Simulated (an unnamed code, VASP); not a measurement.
# How long does r²SCAN take for Au2CdS2?

The system is a crystal of composition Au2CdS2. A relaxation of cell and atoms at the r²SCAN+rVV10 level (10 atoms, 6×6×6 k mesh) finished in 1.8 min in the unnamed code, on 4 threads of an Arm Neoverse V2.

Starting cell: 10 atoms, space group I4/mcm, edges of 6.570 Å, angles of 99.6°, 99.6° and 131.8°, 19.30 Å³ per atom. Relaxation of cell and atoms, computed with the unnamed code. Settings: plane waves to 500 eV with PAW; a 6×6×6 k mesh; no spin polarisation. r²SCAN+rVV10 took 1.8 min on 4 threads of an Arm Neoverse V2. Result: relaxed volume 19.75 Å³/atom, no gap.

The cell is the same as at the start above. Single point with forces and stress, computed with VASP 6.6.1. Settings: plane waves to 500 eV with PAW (Au, Cd, S); a 4×4×4 k mesh; no spin polarisation; PBEsol. Result: no gap, pressure 0.0 GPa.

The r²SCAN+rVV10 run was launched with `dft run input.yaml --threads 4 --pin off --max-ram 4608MiB --backend cpu --events-out ev --progress --plain --runs-dir out`.

Times are wall-clock times, each measured once on a host shared with other jobs, which makes it rough. The times of the unnamed code are those of a development build of December 2026. The results hold for the settings shown, and need not be converged.
